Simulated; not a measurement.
# Timings for C4H9ClSi2: HF and r²SCAN

C4H9ClSi2 (SMILES C#C[SiH2]CC[SiH2]Cl) has 16 atoms, and is taken here as neutral and with spin multiplicity 1. A run at the r²SCAN-D4/def2-SVP level (155 basis functions) took 2.7 s, on 4 threads of an Arm Neoverse V1.

Neighbour distances include: Si–Cl 2.02 Å, Si–C 1.85 to 1.91 Å, C–C 1.20 to 1.53 Å, Si–H 1.46 to 1.47 Å. Single points, run with an electronic-structure code. Each one ran with 4 threads of an Arm Neoverse V1.

| Method | Basis | Energy (hartree) | Wall time | Notes |
| --- | --- | --- | --- | --- |
| r²SCAN-D4 | def2-SVP (155 functions) | −1196.39321 | 2.7 s | no search from other starts |
| HF | STO-3G (56 functions) | −1180.66578 | 0.28 s |  |

No ratio is drawn from the two times, since the runs differ in settings.

The r²SCAN-D4/def2-SVP run was launched with `dft run input.yaml --threads 4 --pin off --max-ram 7830MiB --events-out events.jsonl --progress --plain --runs-dir runs`.

Each time is the wall time of a single run on a host shared with other jobs, which makes it rough. The program was a development build of December 2026, and later builds may differ in speed. Unless noted, its times include a search for a lower state from other starts. The results hold for the settings shown, and need not be converged.
